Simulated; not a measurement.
# How long does HSE06 take for ZnAl35N36?

The system is a supercell of composition ZnAl35N36 with a charge of −1 per cell. A run at the HSE06 level (72 atoms, 1×1×1 shifted k mesh) needed 82 s, on 8 threads of an Arm Neoverse V2, building on an earlier run. Every run below took under five minutes.

Cell: 72 atoms, edges of 9.389, 9.389 and 10.035 Å, angles of 90°, 90° and 120°, 10.64 Å³ per atom. Single points with forces, run with an electronic-structure code. Settings: no spin polarisation. Each run used 8 threads of an Arm Neoverse V2.

| Method | Basis | k mesh | Gap (eV) | Largest force (eV/Å) | Wall time | Notes |
| --- | --- | --- | --- | --- | --- | --- |
| PBE | PAW (an earlier set), 420 eV | 2×2×2 shifted | 4.36 | 0.086 | 25 s | started from an earlier run; also populations and analysis of states |
| r²SCAN | PAW (an earlier set), 500 eV | 1×1×1 shifted | 5.56 | 0.046 | 12 s |  |
| HSE06 | PAW (an earlier set), 420 eV | 1×1×1 shifted | 6.31 | 0.065 | 82 s | started from an earlier run; also populations and analysis of states |

No ratio to PBE is drawn for r²SCAN or HSE06, since the runs differ in settings.

The HSE06 run was launched with `dft run input.yaml --threads 8 --pin off --max-ram 19783MiB --backend cpu --events-out ev --progress --plain --runs-dir out`.

Each time is the wall time of a single run on a host shared with other jobs, which makes it rough. The program was a development build of December 2026, and later builds may differ in speed. Gaps lie between the cell's highest filled and lowest empty level on the k mesh. The 1×1×1 mesh is coarse, and a denser one would cost more. Results belong to these settings; their convergence is not shown here.
